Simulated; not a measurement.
# The cost of calculations on C3H11BOSi

C3H11BOSi has 17 atoms, and is taken here with a charge of +1 and with spin multiplicity 2. A run at the B97/STO-3G level (45 basis functions) took 5.5 s, on 4 threads of an Arm Neoverse V2. Every run below took under five minutes.

Neighbour distances include: Si–O 1.67 Å, Si–C 1.86 Å, B–O 1.34 Å, C–H 1.09 Å. Single points with forces, run with an electronic-structure code. Settings: unrestricted. Hardware for each run: 4 threads of an Arm Neoverse V2.
- HF (aug-cc-pVTZ, 533 functions): 3.2 min; energy −508.34642 hartree
- B97 (STO-3G, 45 functions): 5.5 s; energy −504.15448 hartree

No cost ratio is given, since the runs differ in settings.

The B97/STO-3G run was launched with `dft run in.yaml --threads 4 --pin off --events-out ev --progress --plain --max-ram 11315MiB`.

Each time is the wall time of a single run on a host shared with other jobs, which makes it rough. The program was a development build of December 2026, and later builds may differ in speed. Unless noted, its times include a search for a lower state from other starts. The results hold for the settings shown, and need not be converged.
